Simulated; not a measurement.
# What PBE and HSE06 cost for CaCd2P2

The system is a crystal of composition CaCd2P2. A run at the HSE06 level (5 atoms, 6×6×2 k mesh) finished in 59 s, on 4 threads of an Arm Neoverse V1. Every run below took under five minutes.

Cell: 5 atoms, space group P-3m1, edges of 4.288, 4.288 and 7.041 Å, angles of 90°, 90° and 120°, 22.43 Å³ per atom. Single points with forces and stress, computed with an electronic-structure code. Settings: no spin polarisation.

| Method | Basis | k mesh | Gap (eV) | Pressure (GPa) | Largest force (eV/Å) | Wall time | Hardware | Notes |
| --- | --- | --- | --- | --- | --- | --- | --- | --- |
| PBE | PAW, 420 eV | 6×6×4 | 0.86 | 1.0 | 0.119 | 2.3 s | 4 threads, Arm Neoverse V1 | also fields on a grid |
| r²SCAN | PAW, 500 eV | 6×6×4 | 1.34 | 0.0 | 0.002 | 8.4 s | 2 threads, Arm Neoverse V1 |  |
| HF | PAW, 420 eV | 6×6×2 | 7.17 | 7.2 | 0.057 | 2.1 min | 1 × NVIDIA H100 + 2 threads, AMD EPYC 7R13 (Zen 3) | also bands on a path |
| HSE06 | PAW, 420 eV | 6×6×2 | 1.60 | 0.1 | 0.024 | 59 s | 4 threads, Arm Neoverse V1 | also bands on a path |
| PBE0 | PAW, 420 eV | 6×6×2 | 2.22 | 0.0 | 0.034 | 42 s | 1 × NVIDIA H100 + 2 threads, AMD EPYC 7R13 (Zen 3) | also bands on a path |

No ratio to PBE is drawn for r²SCAN, HSE06 or PBE0, since the runs differ in hardware or settings.

Starting cell: 5 atoms, space group P-3m1, edges of 4.313, 4.313 and 7.059 Å, angles of 90°, 90° and 120°, 22.74 Å³ per atom. Relaxations of cell and atoms, computed with an electronic-structure code. Settings: a 6×6×4 k mesh; no spin polarisation. Each run used 2 threads of an AMD EPYC 7R13 (Zen 3).

| Method | Basis | Relaxed volume (Å³/atom) | Gap (eV) | Wall time |
| --- | --- | --- | --- | --- |
| LDA | PAW, 420 eV | 20.86 | 0.91 | 9.3 s |
| r²SCAN | PAW, 500 eV | 22.43 | 1.34 | 20 s |

No cost ratio is given, since the runs differ in settings.

The HSE06 run was launched with `dft run input.yaml --threads 4 --pin off --max-ram 4608MiB --backend cpu --events-out ev --progress --plain --runs-dir out`.

Times are wall-clock times, each measured once on a host shared with other jobs, which makes it rough. Other jobs may have used the GPU too. The times of the program are those of a development build of December 2026. Gaps are read on the k mesh, which can miss the band edges. Results belong to these settings; their convergence is not shown here.
